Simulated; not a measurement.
# What PBE and CCSD(T) cost for AlSiH7O3F

AlSiH7O3F has 13 atoms, and is taken here as neutral and with spin multiplicity 2. A run at the CCSD(T)/def2-TZVPP level (306 basis functions) took 23 s, on one NVIDIA H100 GPU and 4 threads of an AMD EPYC 7R13 (Zen 3). Every run below took under a minute.

Neighbour distances include: Al–F 1.68 Å, Si–O 1.64 Å, Al–O 1.76 to 1.93 Å, Si–H 1.49 Å. No bond of normal length joins AlSiH5O2F and H2O, which come within 1.56 Å. The geometry need not be a minimum. Single points, run with an electronic-structure code. Settings: unrestricted.

| Method | Basis | Energy (hartree) | Correlation energy (hartree) | Wall time | Hardware | Notes |
| --- | --- | --- | --- | --- | --- | --- |
| LDA | def2-TZVPP (306 functions) | −857.50182 | – | 6.5 s | 1 × NVIDIA H100 + 4 threads, AMD EPYC 7R13 (Zen 3) |  |
| PBE-D4 | def2-TZVPP (306 functions) | −861.37814 | – | 6.0 s | 1 × NVIDIA H100 + 4 threads, AMD EPYC 7R13 (Zen 3) |  |
| B97M-V | def2-TZVPP (306 functions) | −861.75525 | – | 10 s | 1 × NVIDIA H100 + 4 threads, AMD EPYC 7R13 (Zen 3) |  |
| r²SCAN-D4 | def2-TZVPP (306 functions) | −861.80398 | – | 8.5 s | 1 × NVIDIA H100 + 4 threads, AMD EPYC 7R13 (Zen 3) |  |
| HF | STO-3G (45 functions) | −848.29138 | – | 0.30 s | 4 threads, AMD EPYC 7R13 (Zen 3) |  |
| B3LYP-D4 | def2-TZVPP (306 functions) | −862.06981 | – | 4.3 s | 1 × NVIDIA H100 + 4 threads, AMD EPYC 7R13 (Zen 3) |  |
| PBE0-D4 | def2-TZVPP (306 functions) | −861.43128 | – | 8.0 s | 1 × NVIDIA H100 + 4 threads, AMD EPYC 7R13 (Zen 3) |  |
| ωB97M-V | def2-TZVPP (306 functions) | −861.85738 | – | 11 s | 1 × NVIDIA H100 + 4 threads, AMD EPYC 7R13 (Zen 3) |  |
| B2PLYP | def2-TZVPP (306 functions) | −861.57065 | – | 11 s | 1 × NVIDIA H100 + 4 threads, AMD EPYC 7R13 (Zen 3) | 14 frozen orbitals |
| MP2 | def2-QZVPP (578 functions) | −860.65879 | −1.30248 | 11 s | 1 × NVIDIA H100 + 4 threads, AMD EPYC 7R13 (Zen 3) | 14 frozen orbitals |
| RPA@PBE | def2-TZVPP (306 functions) | −861.14329 | −1.90448 | 9.0 s | 1 × NVIDIA H100 + 4 threads, AMD EPYC 7R13 (Zen 3) | 14 frozen orbitals |
| CCSD(T) | def2-TZVPP (306 functions) | −860.59458 | −1.27195 | 23 s | 1 × NVIDIA H100 + 4 threads, AMD EPYC 7R13 (Zen 3) | 14 frozen orbitals |

No ratio to PBE-D4/def2-TZVPP is drawn for the higher levels, because of different settings or searches for a lower state.

The CCSD(T)/def2-TZVPP run was launched with `dft run in.yaml --threads 4 --pin off --events-out ev --progress --plain --max-ram 66560MiB --backend cuda --devices 0, --max-vram 37GiB`.

Each time is the wall time of a single run on a host shared with other jobs, which makes it rough. Other jobs may have used the GPU too. The times of the program are those of a development build of December 2026. Unless noted, its times include a search for a lower state from other starts. The results hold for the settings shown, and need not be converged.
